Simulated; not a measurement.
# Timings for AlBH3Se: PBE, CCSD(T) and more

AlBH3Se has 6 atoms, and is taken here with a charge of −1 and with spin multiplicity 1. A run at the CCSD(T)/def2-TZVPPD level (193 basis functions) needed 95 s, on 2 threads of an Arm Neoverse V2. Every run below took under five minutes.

Neighbour distances: B–Se 1.91 Å, Al–B 1.94 Å, Se–H 1.55 Å, Al–H 1.63 Å. Single points, computed with an electronic-structure code. Settings: def2-TZVPPD (193 functions). Each one ran with 2 threads of an Arm Neoverse V2.

| Method | Energy (hartree) | Correlation energy (hartree) | HOMO–LUMO gap (eV) | Wall time | Notes |
| --- | --- | --- | --- | --- | --- |
| PBE-D4 | −2670.00096 | – | – | 4.2 s |  |
| r²SCAN-D4 | −2670.47236 | – | – | 5.5 s |  |
| B3LYP-D4 | −2670.59850 | – | – | 4.4 s |  |
| PBE0-D4 | −2670.09129 | – | 2.57 | 4.1 s |  |
| ωB97M-V | −2670.33311 | – | – | 15 s |  |
| CCSD(T) | −2668.58320 | −0.57018 | – | 95 s | 15 frozen orbitals |

At the same numerical settings on the same kind of machine, r²SCAN-D4 took about 1.3 times as long as PBE-D4, ωB97M-V about 3.4 times and CCSD(T) about 23 times. The highest filled level lies above zero in at least one run, where the extra charge is then held only by the finite basis.

The CCSD(T) run was launched with `dft run in.yaml --threads 2 --pin off --events-out ev --progress --plain --max-ram 4352MiB`.

Times are wall-clock times, each measured once on a host shared with other jobs, which makes it rough. The times of the program are those of a development build of December 2026. Unless noted, its times include a search for a lower state from other starts. Results belong to these settings; their convergence is not shown here.
